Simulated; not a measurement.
# The cost of calculations on C3H6AlLi

C3H6AlLi has 11 atoms, and is taken here as neutral and with spin multiplicity 1. A run at the r²SCAN-D4/def2-SVP level (99 basis functions) took 5.1 s, on 2 threads of an AMD EPYC (Zen 3). Every run below took under ten seconds.

Neighbour distances include: Al–C 1.99 to 2.08 Å, Li–Al 2.71 Å, C–C 1.34 to 1.53 Å, Li–C 1.96 Å. Single points, computed with an electronic-structure code. Each run used 2 threads of an AMD EPYC (Zen 3).

| Method | Basis | Energy (hartree) | Wall time | Notes |
| --- | --- | --- | --- | --- |
| r²SCAN-D4 | def2-SVP (99 functions) | −367.54696 | 5.1 s | no search from other starts |
| HF | STO-3G (35 functions) | −361.95519 | 1.0 s |  |

No ratio is drawn from the two times, since the runs differ in settings.

The r²SCAN-D4/def2-SVP run was launched with `dft run input.yaml --threads 2 --pin off --max-ram 4350MiB --events-out events.jsonl --progress --plain --runs-dir runs`.

Times are wall-clock times, each measured once on a host shared with other jobs, which makes it rough. The program was a development build of December 2026, and later builds may differ in speed. Unless noted, its times include a search for a lower state from other starts. Results belong to these settings; their convergence is not shown here.
